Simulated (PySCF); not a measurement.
# The cost of calculations on C6H8N2O

C6H8N2O (SMILES CCNC(=O)C=CC#N) has 17 atoms, and is taken here as neutral and with spin multiplicity 1. An NMR calculation at the PBE0/pcSseg-1 level (193 basis functions) finished in 77 s in PySCF, on 1 thread of an Intel Xeon at 2.5 GHz. Every run below took under five minutes.

Neighbour distances include: C–O 1.22 Å, C–N 1.15 to 1.45 Å, C–C 1.34 to 1.52 Å, N–H 1.01 Å. NMR calculation, computed with PySCF 2.14.0 (with in-house routines). Settings: pcSseg-1 (193 functions); density fitting. PBE0 took 77 s on 1 thread of an Intel Xeon at 2.5 GHz. Result: mean C shielding 86.6 ppm, mean H shielding 27.94 ppm, HOMO–LUMO gap 5.22 eV.

Another geometry was used too. Neighbour distances include: C–O 1.21 Å, C–N 1.15 to 1.46 Å, C–C 1.34 to 1.53 Å, N–H 1.01 Å. NMR calculation, run with PySCF 2.14.0 (with in-house routines). Settings: pcSseg-1 (193 functions); density fitting; continuum solvent, methanol. BHandHLYP took 44 s on 1 thread of an Intel Xeon Platinum 8488C (Sapphire Rapids). Result: mean C shielding 80.3 ppm, mean H shielding 28.06 ppm, HOMO–LUMO gap 7.60 eV.

Times are wall-clock times, each measured once on a host shared with other jobs, which makes it rough. The results hold for the settings shown, and need not be converged.
